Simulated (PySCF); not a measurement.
# C8H6FN at 2 levels of theory: results, times and hardware

C8H6FN (SMILES C#Cc1c(N)cccc1F) has 16 atoms, and is taken here as neutral and with spin multiplicity 1. An NMR calculation at the PBE0/pcSseg-1 level (200 basis functions) finished in 32 s in PySCF, on 1 thread of an Arm Neoverse V1.

Neighbour distances include: C–F 1.35 Å, C–N 1.37 Å, C–C 1.20 to 1.41 Å, N–H 1.01 Å. NMR calculations, run with PySCF 2.14.0 (with in-house routines). Settings: density fitting.
- LDA (6-31G, 102 functions): 16 s on 1 thread of an Arm Neoverse V2; mean C shielding 86.5 ppm, mean H shielding 27.57 ppm, HOMO–LUMO gap 3.50 eV
- PBE0 (pcSseg-1, 200 functions): 32 s on 1 thread of an Arm Neoverse V1; mean C shielding 66.5 ppm, mean H shielding 26.34 ppm, HOMO–LUMO gap 5.29 eV

No ratio is drawn from the two times, since the runs differ in hardware and settings.

Times are wall-clock times, each measured once on a host shared with other jobs, which makes it rough. Results belong to these settings; their convergence is not shown here.
